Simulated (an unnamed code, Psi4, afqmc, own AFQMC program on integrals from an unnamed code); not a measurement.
# SiH2O at 18 levels of theory: results, times and hardware

SiH2O has 4 atoms, and is taken here as neutral and with spin multiplicity 1. A run at the CCSD(T)/def2-QZVPP level (187 basis functions) took 15 s in the unnamed code, on one NVIDIA H100 GPU and 2 threads of an AMD EPYC 7R13 (Zen 3).

Neighbour distances: Si–O 1.68 Å, Si–H 1.47 Å. Single points, run with the unnamed code.

| Method | Basis | Energy (hartree) | Correlation energy (hartree) | Wall time | Hardware | Notes |
| --- | --- | --- | --- | --- | --- | --- |
| PBE | cc-pVDZ (42 functions) | −365.64539 | – | 0.93 s | 1 thread, Arm Neoverse V1 | unrestricted |
| r²SCAN | cc-pVDZ (42 functions) | −365.80662 | – | 2.3 s | 1 thread, Arm Neoverse V1 | unrestricted |
| HF | cc-pVDZ (42 functions) | −364.90573 | – | 1.1 s | 1 thread, Arm Neoverse V1 | unrestricted |
| B3LYP | cc-pVDZ (42 functions) | −365.89233 | – | 1.2 s | 1 thread, Arm Neoverse V1 | unrestricted |
| PBE0 | cc-pVDZ (42 functions) | −365.66242 | – | 1.2 s | 1 thread, Arm Neoverse V1 | unrestricted |
| ωB97M-V | cc-pVDZ (42 functions) | −365.82244 | – | 4.8 s | 1 thread, Arm Neoverse V1 | unrestricted |
| B2PLYP | cc-pVDZ (42 functions) | −365.68574 | – | 3.5 s | 1 thread, Arm Neoverse V1 | 6 frozen orbitals; unrestricted |
| RPA@PBE | cc-pVDZ (42 functions) | −365.35836 | −0.48944 | 1.2 s | 1 thread, Arm Neoverse V1 | 6 frozen orbitals; unrestricted |
| FIC-NEVPT4(SD)(2,4) | 6-31G (26 functions) | −365.01826 | – | 0.63 s | 1 thread, Arm Neoverse V1 | frozen core; no search from other starts |
| CCSD(T) | cc-pVDZ (42 functions) | −365.22385 | −0.31811 | 3.0 s | 1 thread, Arm Neoverse V1 | 6 frozen orbitals; unrestricted |
| CCSD(T) | def2-QZVPP (187 functions) | −365.38763 | −0.42699 | 15 s | 1 × NVIDIA H100 + 2 threads, AMD EPYC 7R13 (Zen 3) | 6 frozen orbitals |
| CCSDT | cc-pVDZ (42 functions) | −365.22747 | −0.33053 | 2.9 s | 1 thread, Arm Neoverse V1 | 6 frozen orbitals; no search from other starts |
| CCSDT(Q) | cc-pVDZ (42 functions) | −365.22935 | −0.33241 | 5.5 s | 1 thread, Arm Neoverse V1 | 6 frozen orbitals |

No ratio to PBE/cc-pVDZ is drawn for the higher levels, because of different hardware or settings or searches for a lower state. ⟨S²⟩ of the unrestricted determinant reaches 0.58, against 0.00 for a pure spin state. The T1 diagnostic reaches 0.094, so coupled cluster is less dependable here than usual. A busy host probably lengthened the run of CCSD(T)/def2-QZVPP.

Neighbour distances at the start: Si–O 1.52 Å, Si–H 1.49 Å. Geometry optimisations, computed with the unnamed code.

| Method | Basis | Energy (hartree) | Correlation energy (hartree) | Dipole (D) | Wall time | Hardware | Notes |
| --- | --- | --- | --- | --- | --- | --- | --- |
| r²SCAN-D4 | def2-TZVPP (101 functions) | −365.88190 | – | 3.55 | 12 s | 2 threads, Intel Xeon at 2.5 GHz (Skylake/Cascade Lake) |  |
| B3LYP-D4 | def2-TZVPP (101 functions) | −365.97455 | – | 3.68 | 8.9 s | 2 threads, Intel Xeon at 2.5 GHz (Skylake/Cascade Lake) |  |
| B2PLYP | def2-TZVPP (101 functions) | −365.78287 | – | – | 24 s | 2 threads, Intel Xeon at 2.5 GHz (Skylake/Cascade Lake) | 6 frozen orbitals |
| MP2 | def2-TZVPP (101 functions) | −365.34685 | −0.36203 | – | 5.5 s | 2 threads, Arm Neoverse V2 | 6 frozen orbitals |
| CCSD(T) | cc-pV(T+d)Z | −365.37467 | −0.38814 | – | 48 s | 2 threads, Arm Neoverse V2 | 6 frozen orbitals |

No ratio to r²SCAN-D4/def2-TZVPP is drawn for the higher levels, because of different hardware or settings or possibly different numbers of steps.

Neighbour distances: Si–O 1.52 Å, Si–H 1.49 Å. Single points, run with Psi4 1.11. Settings: def2-TZVPP (101 functions).

| Method | Energy (hartree) | Correlation energy (hartree) | HOMO–LUMO gap (eV) | Dipole (D) | Hardware | Notes |
| --- | --- | --- | --- | --- | --- | --- |
| BLYP | −365.94270 | – | 3.69 | 3.41 | 1 thread, Intel Xeon 6975P-C (Granite Rapids) |  |
| r²SCAN | −365.88150 | – | 4.21 | 3.53 | 1 thread, Intel Xeon 6975P-C (Granite Rapids) |  |
| HF | −364.98586 | – | 13.02 | 4.38 | 1 thread, Intel Xeon Platinum 8259CL (Cascade Lake) |  |
| PBE0 | −365.73816 | – | 6.07 | 3.69 | 1 thread, Intel Xeon 6975P-C (Granite Rapids) |  |
| B2PLYP | −365.78273 | – | – | – | 1 thread, Intel Xeon 6975P-C (Granite Rapids) | 6 frozen orbitals; density fitting for correlation |
| MP2 | −365.34651 | −0.36064 | – | – | 1 thread, Intel Xeon Platinum 8259CL (Cascade Lake) | 6 frozen orbitals |
| MP3 | −365.34798 | −0.36212 | – | – | 1 thread, Intel Xeon Platinum 8259CL (Cascade Lake) | 6 frozen orbitals |
| CCSD(T) | −365.37274 | −0.38688 | – | – | 1 thread, Intel Xeon Platinum 8259CL (Cascade Lake) | 6 frozen orbitals |

MP2 gives 93 % of the correlation energy of CCSD(T).

Neighbour distances: Si–O 1.52 Å, Si–H 1.49 Å. Single point, run with afqmc (an in-house AFQMC program). Settings: cc-pVDZ (42 functions); 12 correlated electrons; integrals made beforehand; AFQMC/HF (phaseless, with the HF trial state; statistical error 3.62 millihartree) on 1 thread of an Intel Xeon 6975P-C (Granite Rapids). Result: energy −365.24117 hartree.

The CCSD(T)/def2-QZVPP run was launched with `dft run in.yaml --threads 2 --pin off --events-out ev --progress --plain --max-ram 24576MiB --backend cuda --devices 0, --max-vram 18GiB`.

Each time is the wall time of a single run on a shared host, where other jobs can slow it. Other jobs may have used the GPU too. The unnamed code was a development build of December 2026, and later builds may differ in speed. Unless noted, its times include a search for a lower state from other starts. Results belong to these settings; their convergence is not shown here.
